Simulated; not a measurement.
# How long does CCSD(T) take for C2H6SZn?

C2H6SZn (SMILES [CH3][Zn][CH2]S) has 10 atoms, and is taken here as neutral and with spin multiplicity 1. A run at the CCSD(T)/def2-TZVPP level (252 basis functions) finished in 1.8 min, on 4 threads of an AMD EPYC 7B13 (Zen 3).

Neighbour distances: Zn–C 1.94 to 1.95 Å, C–S 1.82 Å, S–H 1.34 Å, C–H 1.09 Å. Single points, computed with an electronic-structure code. Each run used 4 threads of an AMD EPYC 7B13 (Zen 3).

| Method | Basis | Energy (hartree) | Correlation energy (hartree) | HOMO–LUMO gap (eV) | Dipole (D) | Wall time | Notes |
| --- | --- | --- | --- | --- | --- | --- | --- |
| PBE-D4 | def2-TZVPP (252 functions) | −2256.89503 | – | 4.06 | 1.66 | 2.8 s | also forces |
| r²SCAN-D4 | def2-TZVPP (252 functions) | −2257.35026 | – | 4.61 | 1.76 | 4.0 s | also forces |
| PBE0-D4 | def2-TZVPP (252 functions) | −2256.95790 | – | 5.97 | – | 3.2 s |  |
| ωB97M-V | def2-TZVPP (252 functions) | −2257.26872 | – | 9.48 | 1.74 | 13 s | also forces |
| ωB97X-V | def2-TZVPP (252 functions) | −2257.18782 | – | 10.02 | – | 7.0 s |  |
| B2PLYP | def2-TZVPP (252 functions) | −2256.95405 | – | – | – | 4.4 s | 16 frozen orbitals |
| MP2 | def2-QZVPP (464 functions) | −2255.76422 | −1.12889 | – | – | 16 s | 16 frozen orbitals |
| CCSD(T) | def2-TZVPP (252 functions) | −2255.66547 | −1.08680 | – | – | 1.8 min | 16 frozen orbitals |

At the same numerical settings on the same kind of machine, r²SCAN-D4/def2-TZVPP took about 1.4 times as long as PBE-D4/def2-TZVPP, and ωB97M-V/def2-TZVPP about 4.5 times. No ratio to PBE-D4/def2-TZVPP is drawn for the other higher levels, since the runs differ in settings.

The CCSD(T)/def2-TZVPP run was launched with `dft run in.yaml --threads 4 --pin off --events-out ev --progress --plain --max-ram 10444MiB`.

Times are wall-clock times, each measured once on a host shared with other jobs, which makes it rough. The times of the program are those of a development build of December 2026. Unless noted, its times include a search for a lower state from other starts. Results belong to these settings; their convergence is not shown here.
